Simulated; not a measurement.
# Timings for Cd28Te26: PBE, HSE06 and more

The system is a supercell of composition Cd28Te26 with a charge of −1 per cell. A run at the HSE06 level (54 atoms, 1×1×1 shifted k mesh) needed 3.6 min, on one NVIDIA H100 GPU and 2 threads of an AMD EPYC 7R13 (Zen 3), building on an earlier run. Every run below took under five minutes.

Cell: 54 atoms, edges of 13.908 Å, angles of 60°, 35.23 Å³ per atom. Single points with forces, computed with an electronic-structure code. Settings: spin-polarised; total moment held. Each one ran with one NVIDIA H100 GPU and 2 threads of an AMD EPYC 7R13 (Zen 3).
- PBE (plane waves to 420 eV with PAW (an earlier set); 1×1×1 shifted mesh; started from an earlier run): 7.3 s; gap 0.16 eV, largest force 0.028 eV/Å, net moment 1.00 μB
- r²SCAN (plane waves to 500 eV with PAW (an earlier set); 2×2×2 shifted mesh): 37 s; gap 0.35 eV, largest force 0.296 eV/Å, net moment 1.00 μB
- HSE06 (plane waves to 420 eV with PAW (an earlier set); 1×1×1 shifted mesh; started from an earlier run; also populations, field gradients and analysis of states): 3.6 min; largest force 0.161 eV/Å

No ratio to PBE is drawn for r²SCAN or HSE06, since the runs differ in settings. At one k point in this cell, the results of HSE06 may be off.

Each time is the wall time of a single run on a shared host, where other jobs can slow it. Other jobs may have used the GPU too. The times of the program are those of a development build of December 2026. With spin, its times can include a search for a lower state. Gaps lie between the cell's highest filled and lowest empty level on the k mesh. The results hold for the settings shown, and need not be converged.
